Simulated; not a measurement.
# Timings for B3GeN3H7F: r²SCAN, CCSD(T) and more

B3GeN3H7F (SMILES FB1NBNB[N]1[GeH3]) has 15 atoms, and is taken here as neutral and with spin multiplicity 1. A run at the CCSD(T)/def2-SVP level (165 basis functions) needed 4.8 min, on 2 threads of an Intel Xeon at 2.5 GHz (Skylake/Cascade Lake). Every run below took under five minutes.

Neighbour distances include: Ge–N 1.88 Å, B–F 1.35 Å, B–N 1.42 to 1.44 Å, Ge–H 1.54 Å. Single points, computed with an electronic-structure code. Hardware for each run: 2 threads of an Intel Xeon at 2.5 GHz (Skylake/Cascade Lake).
- MP2 (def2-TZVPP, 363 functions; 16 frozen orbitals): 76 s; energy −2418.16024 hartree, correlation energy −1.40140 hartree
- CCSD(T) (def2-SVP, 165 functions; 16 frozen orbitals): 4.8 min; energy −2417.32977 hartree, correlation energy −1.22831 hartree

No cost ratio is given, since the runs differ in settings.

Another geometry was used too. Neighbour distances include: Ge–N 1.84 Å, B–F 1.36 Å, B–N 1.41 to 1.42 Å, Ge–H 1.50 Å. Single point, computed with an electronic-structure code. Settings: def2-SVP (165 functions); no search from other starts. r²SCAN-D4 took 12 s on 2 threads of an Intel Xeon at 2.5 GHz (Skylake/Cascade Lake). Result: energy −2419.47783 hartree, HOMO–LUMO gap 6.67 eV.

The CCSD(T)/def2-SVP run was launched with `dft run input.yaml --threads 2 --pin off --max-ram 5220MiB --events-out events.jsonl --progress --plain --runs-dir runs`.

Each time is the wall time of a single run on a host shared with other jobs, which makes it rough. The times of the program are those of a development build of December 2026. Unless noted, its times include a search for a lower state from other starts. The results hold for the settings shown, and need not be converged.
